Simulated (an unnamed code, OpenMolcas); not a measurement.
CH4OSn: results and run times by method

CH4OSn (SMILES [CH3][Sn][OH]) has 7 atoms, and is taken here as neutral and with spin multiplicity 1. A run at the CCSD(T)/def2-QZVPP level (316 basis functions) took 9.0 s in the unnamed code, on one NVIDIA H100 GPU and 2 threads of an AMD EPYC 7R13 (Zen 3).

Neighbour distances: Sn–O 1.99 Å, Sn–C 2.19 Å, O–H 0.96 Å, C–H 1.09 Å. Single points, computed with the unnamed code. Settings: core potential.

Method     Basis                       Energy (hartree)  Correlation energy (hartree)  HOMO–LUMO gap (eV)  Dipole (D)  Wall time  Hardware                                            Notes
BLYP-D4    def2-TZVPP (168 functions)  −330.03744        –                             2.57                –           1.7 s      2 threads, AMD EPYC 7R13 (Zen 3)
revPBE-D4  def2-TZVPP (168 functions)  −330.13426        –                             2.68                –           1.6 s      2 threads, AMD EPYC 7R13 (Zen 3)
B97M-V     def2-TZVPP (168 functions)  −330.08234        –                             2.84                –           6.0 s      2 threads, AMD EPYC 7R13 (Zen 3)
r²SCAN-D4  def2-TZVPP (168 functions)  −330.12571        –                             2.98                1.75        3.3 s      2 threads, AMD EPYC 7R13 (Zen 3)                    also forces
BHLYP-D4   def2-TZVPP (168 functions)  −329.97704        –                             5.97                –           2.1 s      2 threads, AMD EPYC 7R13 (Zen 3)
HSE06-D4   def2-TZVPP (168 functions)  −329.97608        –                             3.61                –           2.1 s      2 threads, AMD EPYC 7R13 (Zen 3)
PBE0-D4    def2-TZVPP (168 functions)  −329.98382        –                             4.37                –           2.0 s      2 threads, AMD EPYC 7R13 (Zen 3)
PBE-QIDH   def2-TZVPP (168 functions)  −329.76561        –                             –                   –           4.5 s      2 threads, AMD EPYC 7R13 (Zen 3)                    6 frozen orbitals
RPA@PBE    def2-TZVPP (168 functions)  −329.54728        −1.11616                      –                   –           6.0 s      2 threads, AMD EPYC 7R13 (Zen 3)                    6 frozen orbitals
CCSD(T)    def2-TZVPP (168 functions)  −329.24737        −0.77289                      –                   –           4.6 s      1 × NVIDIA H100 + 2 threads, AMD EPYC 7R13 (Zen 3)  6 frozen orbitals
CCSD(T)    def2-QZVPP (316 functions)  −329.47292        −0.99049                      –                   –           9.0 s      1 × NVIDIA H100 + 2 threads, AMD EPYC 7R13 (Zen 3)  6 frozen orbitals

No ratio to BLYP-D4/def2-TZVPP is drawn for the higher levels, because of different hardware or settings or possibly different loads on the hosts.

Another geometry was used too. Neighbour distances: Sn–O 2.03 Å, Sn–C 2.28 Å, O–H 0.95 Å, C–H 1.09 Å. Single points with forces, run with OpenMolcas 26.06. Settings: def2-SVPD (107 functions); core potential. Each run used 1 thread of an Arm Neoverse V1.

Method  Energy (hartree)  HOMO–LUMO gap (eV)  Dipole (D)
SVWN5   −328.71004        2.50                1.60
B3LYP   −330.04550        3.87                1.69

The CCSD(T)/def2-QZVPP run was launched with:
    dft run in.yaml --threads 2 --pin off --events-out ev --progress --plain --max-ram 22528MiB --backend cuda --devices 0, --max-vram 18GiB

Times are wall-clock times, each measured once on a shared host, where other jobs can slow it. Other jobs may have used the GPU too. The times of the unnamed code are those of a development build of December 2026. Unless noted, its times include a search for a lower state from other starts. The results hold for the settings shown, and need not be converged.
